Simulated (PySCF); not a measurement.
How long does PBE0 take for C7H10NO?

C7H10NO (SMILES C=CCc1coc[n+]1C) has 19 atoms, and is taken here with a charge of +1 and with spin multiplicity 1. An NMR calculation at the PBE0/pcSseg-1 level (203 basis functions) finished in 34 s in PySCF, on 1 thread of an Arm Neoverse V1. Every run below took under five minutes.

Neighbour distances: C–O 1.30 to 1.36 Å, C–N 1.32 to 1.46 Å, C–C 1.33 to 1.51 Å, C–H 1.09 to 1.10 Å. TDDFT calculation with polarisability, computed with PySCF 2.14.0 (with in-house routines). Settings: def2-SVPD (263 functions); density fitting; continuum solvent, chloroform. ωB97X-D (6 singlets) took 62 s on 1 thread of an Arm Neoverse V1. Result: lowest singlet excitation 5.99 eV, HOMO–LUMO gap 9.80 eV.

The geometry is the same as above. NMR calculation with field gradients, run with PySCF 2.14.0 (with in-house routines). Settings: pcSseg-1 (203 functions); density fitting; continuum solvent, chloroform. PBE0 took 34 s on 1 thread of an Arm Neoverse V1. Result: mean C shielding 72.3 ppm, mean H shielding 25.77 ppm, HOMO–LUMO gap 6.17 eV.

Each time is the wall time of a single run on a shared host, where other jobs can slow it. Results belong to these settings; their convergence is not shown here.
